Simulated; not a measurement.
# How long does r²SCAN take for C4H2F?

C4H2F (SMILES C=C=C=[C-]F) has 7 atoms, and is taken here with a charge of −1 and with spin multiplicity 1. A run at the r²SCAN-D4/def2-SVPD level (119 basis functions) finished in 1.6 s, on 2 threads of an Arm Neoverse V1. Every run below took under ten seconds.

Neighbour distances: C–F 1.45 Å, C–C 1.27 to 1.32 Å, C–H 1.09 Å. Single points, run with an electronic-structure code. Each run used 2 threads of an Arm Neoverse V1.

| Method | Basis | Energy (hartree) | Wall time | Notes |
| --- | --- | --- | --- | --- |
| r²SCAN-D4 | def2-SVPD (119 functions) | −253.03741 | 1.6 s | no search from other starts |
| HF | STO-3G (27 functions) | −248.47488 | 0.10 s |  |

No cost ratio is given, since the runs differ in settings.

The r²SCAN-D4/def2-SVPD run was launched with `dft run input.yaml --threads 2 --pin off --max-ram 4350MiB --events-out events.jsonl --progress --plain --runs-dir runs`.

Times are wall-clock times, each measured once on a host shared with other jobs, which makes it rough. The times of the program are those of a development build of December 2026. Unless noted, its times include a search for a lower state from other starts. The results hold for the settings shown, and need not be converged.
